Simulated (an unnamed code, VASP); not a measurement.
# MgGeAs2: results and run times by method

The system is a crystal of composition MgGeAs2. A relaxation of cell and atoms at the r²SCAN+rVV10 level (8 atoms, 12×12×2 k mesh) finished in 60 s in the unnamed code, on 4 threads of an Arm Neoverse V1.

Starting cell: 8 atoms, space group P6_3/mmc, edges of 3.663, 3.663 and 13.676 Å, angles of 90°, 90° and 120°, 19.86 Å³ per atom. Relaxation of cell and atoms, run with the unnamed code. Settings: plane waves to 500 eV with PAW; a 12×12×2 k mesh; no spin polarisation. r²SCAN+rVV10 took 60 s on 4 threads of an Arm Neoverse V1. Result: relaxed volume 20.03 Å³/atom, no gap.

The cell is the same as at the start above. Single point with forces, stress and fields on a grid, computed with VASP 6.6.1. Settings: plane waves to 600 eV with PAW (As, Ge_d, Mg); a 6×6×2 k mesh; no spin polarisation; PBEsol. Result: no gap, pressure 0.1 GPa, largest force 0.012 eV/Å.

The r²SCAN+rVV10 run was launched with `dft run input.yaml --threads 4 --pin off --max-ram 4608MiB --backend cpu --events-out ev --progress --plain --runs-dir out`.

Times are wall-clock times, each measured once on a shared host, where other jobs can slow it. The unnamed code was a development build of December 2026, and later builds may differ in speed. The results hold for the settings shown, and need not be converged.
